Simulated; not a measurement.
# Ti15C16: results and run times by method

The system is a supercell of composition Ti15C16. A run at the r²SCAN level (31 atoms, 3×3×3 k mesh) needed 17 s, on 8 threads of an Intel Xeon Platinum 8488C (Sapphire Rapids). Every run below took under a minute.

Cell: 31 atoms, edges of 7.504 Å, angles of 109.5°, 10.49 Å³ per atom. Single points with forces, run with an electronic-structure code. Settings: a 3×3×3 k mesh; no spin polarisation. Hardware for each run: 8 threads of an Intel Xeon Platinum 8488C (Sapphire Rapids).
- LDA (plane waves to 420 eV with PAW (an earlier set)): 7.9 s; no gap, largest force 0.193 eV/Å
- PBEsol (plane waves to 420 eV with PAW (an earlier set)): 8.0 s; no gap, largest force 0.074 eV/Å
- r²SCAN (plane waves to 500 eV with PAW (an earlier set)): 17 s; no gap, largest force 0.138 eV/Å

No ratio to LDA is drawn for r²SCAN, since the runs differ in settings.

The r²SCAN run was launched with `dft run input.yaml --threads 8 --pin off --max-ram 18841MiB --backend cpu --events-out ev --progress --plain --runs-dir out`.

Each time is the wall time of a single run on a shared host, where other jobs can slow it. The program was a development build of December 2026, and later builds may differ in speed. The results hold for the settings shown, and need not be converged.
